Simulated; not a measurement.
# Ga13As13H30 at 3 levels of theory: results, times and hardware

Ga13As13H30 has 56 atoms, and is taken here with a charge of −1 and with spin multiplicity 2. A run at the PBE0-D4/def2-SVP level (982 basis functions) finished in 38 s, on one NVIDIA H100 GPU and 11 threads of an AMD EPYC 7R13 (Zen 3). Every run below took under a minute.

Neighbour distances: Ga–As 2.43 to 2.53 Å, As–H 1.53 Å, Ga–H 1.58 Å. Single points, run with an electronic-structure code. Settings: def2-SVP (982 functions); unrestricted; no search from other starts; density fitting. Each run used one NVIDIA H100 GPU and 11 threads of an AMD EPYC 7R13 (Zen 3).

| Method | Energy (hartree) | Wall time | Notes |
| --- | --- | --- | --- |
| PBE-D4 | −54093.53426 | 17 s | started from an earlier run |
| BHLYP-D4 | −54101.23556 | 40 s | started from an earlier run |
| PBE0-D4 | −54094.95325 | 38 s |  |

No ratio to PBE-D4 is drawn for BHLYP-D4 or PBE0-D4, because of different settings or a start from an earlier run. The highest filled level lies above zero in at least one run, where the extra charge is then held only by the finite basis.

The PBE0-D4 run was launched with `dft run in.yaml --threads 11 --pin off --events-out ev --progress --plain --max-ram 174080MiB --backend cuda --devices 0, --max-vram 75GiB`.

Each time is the wall time of a single run on a shared host, where other jobs can slow it. The program was a development build of December 2026, and later builds may differ in speed. The results hold for the settings shown, and need not be converged.
